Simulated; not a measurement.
# C2H6B at 2 levels of theory: results, times and hardware

C2H6B (SMILES C=[BH-]C) has 9 atoms, and is taken here with a charge of −1 and with spin multiplicity 3, which need not be its ground state. A run at the PBE0/def2-TZVPD level (165 basis functions) needed 18 s, on 2 threads of an Arm Neoverse N1. Every run below took under a minute.

Neighbour distances: B–C 1.46 to 1.62 Å, C–H 1.10 to 1.11 Å, B–H 1.24 Å. Single point, computed with an electronic-structure code. Settings: def2-TZVPD (165 functions); unrestricted. PBE0 took 18 s on 2 threads of an Arm Neoverse N1. Result: energy −104.46831 hartree.

Another geometry was used too. Neighbour distances: B–C 1.43 to 1.64 Å, C–H 1.10 Å, B–H 1.22 Å. Single point, run with an electronic-structure code. Settings: def2-SVPD (108 functions); unrestricted; no search from other starts. r²SCAN-D4 took 13 s on 2 threads of an Arm Neoverse N1. Result: energy −104.39762 hartree.

The highest filled level lies above zero in at least one run, where the extra charge is then held only by the finite basis.

The PBE0/def2-TZVPD run was launched with `dft run input.yaml --threads 2 --pin off --max-ram 4350MiB --events-out events.jsonl --progress --plain --runs-dir runs`.

Times are wall-clock times, each measured once on a host shared with other jobs, which makes it rough. The program was a development build of December 2026, and later builds may differ in speed. Unless noted, its times include a search for a lower state from other starts. The results hold for the settings shown, and need not be converged.
